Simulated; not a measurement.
# What PBE and CCSD(T) cost for AlSiH2OCl

AlSiH2OCl (SMILES [Cl][Al]1[O][SiH2]1) has 6 atoms, and is taken here as neutral and with spin multiplicity 1. A run at the CCSD(T)/def2-TZVPP level (185 basis functions) finished in 38 s, on 2 threads of an Arm Neoverse V2. Every run below took under a minute.

Neighbour distances include: Al–Cl 2.08 Å, Al–Si 2.27 Å, Si–O 1.68 Å, Al–O 1.73 Å. Single points, run with an electronic-structure code. Settings: def2-TZVPP (185 functions). Each run used 2 threads of an Arm Neoverse V2.
- PBE-D4: 2.0 s; energy −1068.16831 hartree
- r²SCAN-D4: 4.6 s; energy −1068.60078 hartree
- B3LYP-D4: 2.8 s; energy −1068.78188 hartree
- PBE0-D4: 3.0 s; energy −1068.25176 hartree, HOMO–LUMO gap 4.77 eV
- ωB97M-V: 9.5 s; energy −1068.63804 hartree
- CCSD(T) (16 frozen orbitals): 38 s; energy −1067.21752 hartree, correlation energy −0.67046 hartree

On like hardware and at like settings, r²SCAN-D4 took about 2.3 times as long as PBE-D4, ωB97M-V about 4.6 times and CCSD(T) about 18 times.

The CCSD(T) run was launched with `dft run in.yaml --threads 2 --pin off --events-out ev --progress --plain --max-ram 4352MiB`.

Each time is the wall time of a single run on a host shared with other jobs, which makes it rough. The program was a development build of December 2026, and later builds may differ in speed. Unless noted, its times include a search for a lower state from other starts. Results belong to these settings; their convergence is not shown here.
